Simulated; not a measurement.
How long does CCSD(T) take for C2LiO?

C2LiO (SMILES [Li][O]C#[C]) has 4 atoms, and is taken here as neutral and with spin multiplicity 2. A run at the CCSD(T)/def2-TZVPP level (112 basis functions) needed 20 s, on 2 threads of an Intel Xeon Platinum 8375C (Ice Lake).

Neighbour distances: C–O 1.24 Å, C–C 1.29 Å, Li–O 1.65 Å. Single points, computed with an electronic-structure code. Settings: def2-TZVPP (112 functions); unrestricted. Each one ran with 2 threads of an Intel Xeon Platinum 8375C (Ice Lake).

Method     Energy (hartree)  Correlation energy (hartree)  Wall time  Notes
PBE-D4     −158.69902        –                             1.7 min
r²SCAN-D4  −158.80877        –                             48 s
B3LYP-D4   −158.90720        –                             94 s
PBE0-D4    −158.69906        –                             94 s
ωB97M-V    −158.84489        –                             2.3 min
CCSD(T)    −158.57593        −0.56941                      20 s       3 frozen orbitals

No ratio to PBE-D4 is drawn for the higher levels, because of different settings or searches for a lower state.

The CCSD(T) run was launched with:
    dft run in.yaml --threads 2 --pin off --events-out ev --progress --plain --max-ram 4352MiB

Times are wall-clock times, each measured once on a shared host, where other jobs can slow it. The program was a development build of December 2026, and later builds may differ in speed. Unless noted, its times include a search for a lower state from other starts. Results belong to these settings; their convergence is not shown here.
